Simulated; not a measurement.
# CH3ClO: results and run times by method

CH3ClO (SMILES C=O.Cl) has 6 atoms, and is taken here as neutral and with spin multiplicity 1. A run at the CCSD(T)/def2-TZVPPD level (179 basis functions) took 25 s, on 2 threads of an Arm Neoverse V2.

Neighbour distances: C–O 1.20 Å, Cl–H 1.30 Å, C–H 1.10 to 1.11 Å. No bond of normal length joins HCl and CH2O, which come within 1.81 Å. Single points, run with an electronic-structure code. Hardware for each run: 2 threads of an Arm Neoverse V2.

| Method | Basis | Energy (hartree) | Correlation energy (hartree) | HOMO–LUMO gap (eV) | Wall time | Notes |
| --- | --- | --- | --- | --- | --- | --- |
| PBE-D4 | def2-TZVPPD (179 functions) | −575.06147 | – | – | 1.2 s |  |
| revPBE-D4 | def2-TZVPPD (179 functions) | −575.27247 | – | – | 1.4 s |  |
| B97M-V | def2-TZVPPD (179 functions) | −575.23467 | – | – | 6.5 s |  |
| r²SCAN-D4 | def2-TZVPPD (179 functions) | −575.28428 | – | – | 2.4 s |  |
| HF | STO-3G (22 functions) | −567.49946 | – | – | 0.10 s |  |
| B3LYP-D4 | def2-TZVPPD (179 functions) | −575.40473 | – | – | 1.9 s |  |
| HSE06-D4 | def2-TZVPPD (179 functions) | −575.08382 | – | – | 1.9 s |  |
| PBE0-D4 | def2-TZVPPD (179 functions) | −575.09751 | – | 6.63 | 1.6 s |  |
| B2PLYP | def2-TZVPPD (179 functions) | −575.16712 | – | – | 3.0 s | 7 frozen orbitals |
| MP2 | def2-QZVPPD (307 functions) | −574.69121 | −0.65232 | – | 7.5 s | 7 frozen orbitals |
| CCSD(T) | def2-TZVPPD (179 functions) | −574.68215 | −0.66045 | – | 25 s | 7 frozen orbitals |

At the same numerical settings on the same kind of machine, PBE0-D4/def2-TZVPPD took about 1.4 times as long as PBE-D4/def2-TZVPPD, B2PLYP/def2-TZVPPD about 2.5 times and CCSD(T)/def2-TZVPPD about 20 times. No ratio to PBE-D4/def2-TZVPPD is drawn for MP2/def2-QZVPPD, since the runs differ in settings.

Neighbour distances at the start: C–O 1.22 Å, Cl–H 1.33 Å, C–H 1.12 to 1.13 Å. No bond of normal length joins CH2O and HCl, which come within 1.80 Å. Geometry optimisations, computed with an electronic-structure code.

| Method | Basis | Energy (hartree) | Dipole (D) | Wall time | Hardware | Notes |
| --- | --- | --- | --- | --- | --- | --- |
| PBE-D4 | def2-SVP (61 functions) | −574.76061 | 3.29 | 4.6 s | 2 threads, Intel Xeon Platinum 8488C (Sapphire Rapids) |  |
| r²SCAN-D4 | def2-TZVPP (146 functions) | −575.28281 | 3.66 | 6.5 s | 4 threads, AMD EPYC 9R45 (Zen 5) |  |
| B3LYP-D4 | def2-TZVPP (146 functions) | −575.40288 | 3.64 | 7.8 s | 4 threads, AMD EPYC 9R45 (Zen 5) |  |
| B2PLYP | def2-TZVPP (146 functions) | −575.16445 | – | 20 s | 4 threads, Intel Xeon 6975P-C (Granite Rapids) | 7 frozen orbitals |

No ratio to PBE-D4/def2-SVP is drawn for r²SCAN-D4/def2-TZVPP, B3LYP-D4/def2-TZVPP or B2PLYP/def2-TZVPP, since the runs differ in hardware and settings.

Neighbour distances at the start: C–O 1.20 Å, Cl–H 1.30 Å, C–H 1.10 Å. No bond of normal length joins CH2O and HCl, which come within 1.81 Å. Geometry optimisations, computed with an electronic-structure code.

| Method | Basis | Energy (hartree) | Correlation energy (hartree) | Wall time | Hardware | Notes |
| --- | --- | --- | --- | --- | --- | --- |
| MP2 | def2-TZVPP (146 functions) | −574.62308 | −0.60319 | 23 s | 2 threads, Intel Xeon 6975P-C (Granite Rapids) | 7 frozen orbitals |
| CCSD(T) | cc-pV(T+d)Z | −574.68263 | −0.65851 | 4.2 min | 8 threads, Arm Neoverse V1 | 7 frozen orbitals |

No cost ratio is given, since the runs differ in hardware and settings.

The CCSD(T)/def2-TZVPPD run was launched with `dft run in.yaml --threads 2 --pin off --events-out ev --progress --plain --max-ram 5222MiB`.

Each time is the wall time of a single run on a host shared with other jobs, which makes it rough. The program was a development build of December 2026, and later builds may differ in speed. Unless noted, its times include a search for a lower state from other starts. The results hold for the settings shown, and need not be converged.
